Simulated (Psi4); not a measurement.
# C2H4P: results and run times by method

C2H4P (SMILES C=C[PH-]) has 7 atoms, and is taken here with a charge of −1 and with spin multiplicity 1. A run at the CCSD/DZ level (46 basis functions) took 2.4 s in Psi4, on 1 thread of an Intel Xeon Platinum 8375C (Ice Lake).

Neighbour distances: C–P 1.76 Å, C–C 1.34 Å, P–H 1.37 Å, C–H 1.08 to 1.09 Å. Single points, computed with Psi4 1.11.

| Method | Basis | Energy (hartree) | Correlation energy (hartree) | HOMO–LUMO gap (eV) | Wall time | Hardware | Notes |
| --- | --- | --- | --- | --- | --- | --- | --- |
| BP86 | STO-3G (23 functions) | −414.97817 | – | 3.83 | 3.6 s | 1 thread, AMD EPYC 9B45 (Zen 5) | also forces |
| M06-L | aug-cc-pVDZ (109 functions) | −419.94425 | – | 1.62 | 2.2 min | 1 thread, Intel Xeon Platinum 8259CL (Cascade Lake) | also forces |
| r²SCAN | aug-cc-pVDZ (109 functions) | −419.88213 | – | 2.04 | 2.6 min | 1 thread, Intel Xeon Platinum 8259CL (Cascade Lake) | also forces |
| HF | def2-SVP (66 functions) | −418.57392 | – | 10.71 | 3.9 s | 1 thread, Intel Xeon Platinum 8259CL (Cascade Lake) | also forces |
| B3LYP | aug-cc-pVDZ (109 functions) | −419.98280 | – | 2.25 | 67 s | 1 thread, Intel Xeon Platinum 8259CL (Cascade Lake) | also forces |
| PBE0 | aug-cc-pVDZ (109 functions) | −419.73040 | – | 2.57 | 74 s | 1 thread, Intel Xeon Platinum 8259CL (Cascade Lake) | also forces |
| CCSD | DZ (46 functions) | −418.93151 | −0.26295 | – | 2.4 s | 1 thread, Intel Xeon Platinum 8375C (Ice Lake) | 7 frozen orbitals; Cholesky decomposition; Cholesky for correlation; Cartesian functions |

On like hardware and at like settings, PBE0/aug-cc-pVDZ took about 0.55 times as long as M06-L/aug-cc-pVDZ. A ratio under one can come from fewer iterations or a quieter host. No ratio to M06-L/aug-cc-pVDZ is drawn for CCSD/DZ, since the runs differ in hardware and settings. The highest filled level lies above zero in at least one run, where the extra charge is then held only by the finite basis.

The CCSD/DZ run was launched with `psi4 -n 1 input.dat output.dat`.

Times are wall-clock times, each measured once on a shared host, where other jobs can slow it. The results hold for the settings shown, and need not be converged.
